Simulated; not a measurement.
# What HF and r²SCAN cost for Si3H3OF

Si3H3OF (SMILES F[Si]1=[O+][SiH-][SiH2]1) has 8 atoms, and is taken here as neutral and with spin multiplicity 1. A run at the r²SCAN-D4/def2-SVP level (97 basis functions) finished in 1.7 s, on 1 thread of an Intel Xeon 6975P-C (Granite Rapids).

Neighbour distances: Si–Si 2.34 to 2.40 Å, Si–F 1.65 Å, Si–O 1.59 to 1.78 Å, Si–H 1.47 to 1.50 Å. Single points, computed with an electronic-structure code. Each one ran with 1 thread of an Intel Xeon 6975P-C (Granite Rapids).

| Method | Basis | Energy (hartree) | HOMO–LUMO gap (eV) | Wall time | Notes |
| --- | --- | --- | --- | --- | --- |
| r²SCAN-D4 | def2-SVP (97 functions) | −1044.78863 | 1.26 | 1.7 s | no search from other starts |
| HF | STO-3G (40 functions) | −1030.37594 | – | 0.20 s |  |

No ratio is drawn from the two times, since the runs differ in settings.

The r²SCAN-D4/def2-SVP run was launched with `dft run input.yaml --threads 1 --pin off --max-ram 2610MiB --events-out events.jsonl --progress --plain --runs-dir runs`.

Each time is the wall time of a single run on a host shared with other jobs, which makes it rough. The program was a development build of December 2026, and later builds may differ in speed. Unless noted, its times include a search for a lower state from other starts. Results belong to these settings; their convergence is not shown here.
